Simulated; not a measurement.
# Timings for CH6BrGa: PBE, CCSD(T) and more

CH6BrGa has 9 atoms, and is taken here as neutral and with spin multiplicity 1. A run at the CCSD(T)/def2-TZVPP level (211 basis functions) took 89 s, on 4 threads of an Arm Neoverse V2. Every run below took under five minutes.

Neighbour distances include: Ga–Br 2.71 Å, Ga–C 2.08 Å, Br–H 1.60 Å, Ga–H 1.56 Å. The geometry comes from a search for a transition state. Single points, computed with an electronic-structure code. Hardware for each run: 4 threads of an Arm Neoverse V2.

| Method | Basis | Energy (hartree) | Correlation energy (hartree) | HOMO–LUMO gap (eV) | Wall time | Notes |
| --- | --- | --- | --- | --- | --- | --- |
| BLYP-D4 | def2-TZVPP (211 functions) | −4540.78523 | – | – | 1.6 s |  |
| PBE-D4 | def2-TZVPP (211 functions) | −4539.97631 | – | – | 1.5 s |  |
| B97M-V | def2-TZVPP (211 functions) | −4539.88454 | – | – | 7.5 s |  |
| r²SCAN-D4 | def2-TZVPP (211 functions) | −4540.66508 | – | – | 3.3 s |  |
| HF | STO-3G (47 functions) | −4486.35989 | – | – | 0.20 s |  |
| B3LYP-D4 | def2-TZVPP (211 functions) | −4540.80958 | – | – | 2.0 s |  |
| PBE0-D4 | def2-TZVPP (211 functions) | −4540.11326 | – | 7.51 | 2.4 s |  |
| ωB97M-V | def2-TZVPP (211 functions) | −4540.41974 | – | – | 7.0 s |  |
| B2PLYP | def2-TZVPP (211 functions) | −4539.91558 | – | – | 3.8 s | 19 frozen orbitals |
| MP2 | def2-QZVPP (415 functions) | −4538.39926 | −1.31547 | – | 17 s | 19 frozen orbitals |
| RPA@PBE | def2-TZVPP (211 functions) | −4538.10899 | −1.17531 | – | 3.4 s | 19 frozen orbitals |
| CCSD(T) | def2-TZVPP (211 functions) | −4537.78110 | −0.78924 | – | 89 s | 19 frozen orbitals |

At the same numerical settings on the same kind of machine, B2PLYP/def2-TZVPP took about 2.5 times as long as PBE-D4/def2-TZVPP, RPA@PBE/def2-TZVPP about 2.2 times and CCSD(T)/def2-TZVPP about 59 times. No ratio to PBE-D4/def2-TZVPP is drawn for MP2/def2-QZVPP, since the runs differ in settings.

The CCSD(T)/def2-TZVPP run was launched with `dft run in.yaml --threads 4 --pin off --events-out ev --progress --plain --max-ram 9574MiB`.

Each time is the wall time of a single run on a shared host, where other jobs can slow it. The program was a development build of December 2026, and later builds may differ in speed. Unless noted, its times include a search for a lower state from other starts. Results belong to these settings; their convergence is not shown here.
